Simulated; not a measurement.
# What PBEsol and r²SCAN cost for NaNbSe3

The system is a crystal of composition NaNbSe3. A relaxation of cell and atoms at the r²SCAN+rVV10 level (10 atoms, 4×4×4 k mesh) needed 4.8 min, on 4 threads of an Intel Xeon at 2.5 GHz (Skylake/Cascade Lake). Every run below took under five minutes.

Starting cell: 10 atoms, space group R3c, edges of 7.015 Å, angles of 59.3°, 24.04 Å³ per atom. Relaxation of cell and atoms, run with an electronic-structure code. Further output: fields on a grid. Settings: plane waves to 500 eV with PAW; a 4×4×4 k mesh; no spin polarisation. r²SCAN+rVV10 took 4.8 min on 4 threads of an Intel Xeon at 2.5 GHz (Skylake/Cascade Lake). Result: relaxed volume 24.48 Å³/atom, gap 0.81 eV.

Starting cell: 10 atoms, space group R3c, edges of 7.126 Å, angles of 58.7°, 24.85 Å³ per atom. Relaxation of cell and atoms, run with an electronic-structure code. Settings: plane waves to 420 eV with PAW; a 4×4×4 k mesh; no spin polarisation. PBEsol took 3.0 min on 4 threads of an Intel Xeon at 2.5 GHz (Skylake/Cascade Lake). Result: relaxed volume 24.04 Å³/atom, gap 0.55 eV.

The r²SCAN+rVV10 run was launched with `dft run input.yaml --threads 4 --pin off --max-ram 4608MiB --backend cpu --events-out ev --progress --plain --runs-dir out`.

Times are wall-clock times, each measured once on a shared host, where other jobs can slow it. The times of the program are those of a development build of December 2026. Gaps are read on the k mesh, which can miss the band edges. The results hold for the settings shown, and need not be converged.
